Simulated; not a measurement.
# BSi2H4Cl: results and run times by method

BSi2H4Cl (SMILES B[Si][SiH2]Cl) has 8 atoms, and is taken here as neutral and with spin multiplicity 1. A run at the r²SCAN-D4/def2-SVP level (88 basis functions) needed 1.4 s, on 1 thread of an Intel Xeon 6975P-C (Granite Rapids). Every run below took under ten seconds.

Neighbour distances include: Si–Cl 2.08 Å, Si–Si 2.27 Å, B–Si 1.85 Å, Si–H 1.48 Å. Single points, run with an electronic-structure code. Each run used 1 thread of an Intel Xeon 6975P-C (Granite Rapids).

| Method | Basis | Energy (hartree) | HOMO–LUMO gap (eV) | Wall time | Notes |
| --- | --- | --- | --- | --- | --- |
| r²SCAN-D4 | def2-SVP (88 functions) | −1065.91948 | 1.04 | 1.4 s | no search from other starts |
| HF | STO-3G (36 functions) | −1052.39462 | – | 0.16 s |  |

No cost ratio is given, since the runs differ in settings.

The r²SCAN-D4/def2-SVP run was launched with `dft run input.yaml --threads 1 --pin off --max-ram 2610MiB --events-out events.jsonl --progress --plain --runs-dir runs`.

Times are wall-clock times, each measured once on a shared host, where other jobs can slow it. The times of the program are those of a development build of December 2026. Unless noted, its times include a search for a lower state from other starts. Results belong to these settings; their convergence is not shown here.
